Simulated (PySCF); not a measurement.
# C5H12O2Si: results and run times by method

C5H12O2Si (SMILES CC(C)CC(=O)O[SiH3]) has 20 atoms, and is taken here as neutral and with spin multiplicity 1. An NMR calculation at the PBE0/pcSseg-1 level (203 basis functions) took 1.8 min in PySCF, on 1 thread of an Intel Xeon at 2.5 GHz. Every run below took under five minutes.

Neighbour distances include: Si–O 1.72 Å, C–O 1.21 to 1.34 Å, C–C 1.50 to 1.52 Å, Si–H 1.49 Å. NMR calculations, computed with PySCF 2.14.0 (with in-house routines). Settings: pcSseg-1 (203 functions); density fitting. Each one ran with 1 thread of an Intel Xeon at 2.5 GHz.
- CAM-B3LYP: 1.8 min; mean C shielding 121.8 ppm, mean H shielding 29.17 ppm, HOMO–LUMO gap 10.89 eV
- PBE0 (also field gradients): 1.8 min; mean C shielding 124.9 ppm, mean H shielding 29.08 ppm, HOMO–LUMO gap 8.22 eV

No ratio is drawn from the two times, since the runs differ in settings.

Times are wall-clock times, each measured once on a host shared with other jobs, which makes it rough. Results belong to these settings; their convergence is not shown here.
